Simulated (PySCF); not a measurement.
# How long does PBE0 take for C6H9ClO?

C6H9ClO (SMILES C=CCC(C)C(=O)Cl) has 17 atoms, and is taken here as neutral and with spin multiplicity 1. A TDDFT calculation at the PBE0/def2-SVPD level (242 basis functions) finished in 48 s in PySCF, on 1 thread of an Arm Neoverse V2. Every run below took under a minute.

Neighbour distances: C–Cl 1.77 Å, C–O 1.18 Å, C–C 1.32 to 1.55 Å, C–H 1.08 to 1.09 Å. TDDFT calculations with polarisability, run with PySCF 2.14.0 (with in-house routines). Settings: def2-SVPD (242 functions); density fitting. Hardware for each run: 1 thread of an Arm Neoverse V2.
- BLYP (1 singlet and 2 triplets): 48 s; lowest singlet excitation 4.37 eV, HOMO–LUMO gap 4.28 eV
- PBE0 (6 singlets and 2 triplets): 48 s; lowest singlet excitation 5.12 eV, HOMO–LUMO gap 6.55 eV

No ratio is drawn from the two times, since the runs differ in settings.

Times are wall-clock times, each measured once on a shared host, where other jobs can slow it. The results hold for the settings shown, and need not be converged.
